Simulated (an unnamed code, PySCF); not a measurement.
# CH9PSSi2 at 4 levels of theory: results, times and hardware

CH9PSSi2 (SMILES CS[SiH2]P[SiH3]) has 14 atoms, and is taken here as neutral and with spin multiplicity 1. A run at the CCSD(T)/def2-SVP level (131 basis functions) finished in 12 s in the unnamed code, on 4 threads of an Arm Neoverse V1.

Neighbour distances include: Si–S 2.14 Å, Si–P 2.27 Å, C–S 1.82 Å, P–H 1.43 Å. Single points, computed with the unnamed code. Each one ran with 4 threads of an Arm Neoverse V1.
- MP2 (def2-TZVPP, 325 functions; 21 frozen orbitals): 13 s; energy −1360.10259 hartree, correlation energy −0.76799 hartree
- CCSD(T) (def2-SVP, 131 functions; 21 frozen orbitals): 12 s; energy −1359.53357 hartree, correlation energy −0.70722 hartree

No cost ratio is given, since the runs differ in settings.

Another geometry was used too. Neighbour distances include: Si–S 2.23 Å, Si–P 2.22 to 2.54 Å, C–S 1.75 Å, P–H 1.42 Å. TDDFT calculation with polarisability, computed with PySCF 2.14.0 (with in-house routines). Settings: def2-SVPD (191 functions); density fitting; ωB97X-D (5 singlets and 2 triplets). Result: lowest singlet excitation 4.97 eV, HOMO–LUMO gap 9.11 eV.

Another geometry was used too. Neighbour distances include: Si–S 2.14 Å, Si–P 2.23 to 2.24 Å, C–S 1.82 Å, P–H 1.38 Å. Single point, run with the unnamed code. Settings: def2-SVP (131 functions); no search from other starts. r²SCAN-D4 took 2.2 s on 4 threads of an Arm Neoverse V1. Result: energy −1361.50153 hartree.

The CCSD(T)/def2-SVP run was launched with `dft run input.yaml --threads 4 --pin off --max-ram 7830MiB --events-out events.jsonl --progress --plain --runs-dir runs`.

Each time is the wall time of a single run on a host shared with other jobs, which makes it rough. The times of the unnamed code are those of a development build of December 2026. Unless noted, its times include a search for a lower state from other starts. Results belong to these settings; their convergence is not shown here.
